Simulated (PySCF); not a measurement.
C3H14Ge2OSi at 2 levels of theory: results, times and hardware

C3H14Ge2OSi (SMILES [CH3][GeH]([CH3])[O][GeH2][CH2][SiH3]) has 21 atoms, and is taken here as neutral and with spin multiplicity 1. An NMR calculation at the PBE0/pcSseg-1 level (244 basis functions) took 51 s in PySCF, on 1 thread of an Arm Neoverse V2. Every run below took under a minute.

Neighbour distances include: Ge–O 1.78 to 1.79 Å, Ge–C 1.95 Å, Si–C 1.88 Å, Ge–H 1.54 to 1.55 Å. NMR calculations, computed with PySCF 2.14.0 (with in-house routines). Settings: pcSseg-1 (244 functions); density fitting. Hardware for each run: 1 thread of an Arm Neoverse V2.

Method  Mean C shielding (ppm)  Mean H shielding (ppm)  HOMO–LUMO gap (eV)  Wall time  Notes
B97-2   184.5                   29.25                   7.94                49 s
PBE0    185.8                   29.12                   8.19                51 s       also field gradients

No cost ratio is given, since the runs differ in settings.

Times are wall-clock times, each measured once on a host shared with other jobs, which makes it rough. The results hold for the settings shown, and need not be converged.
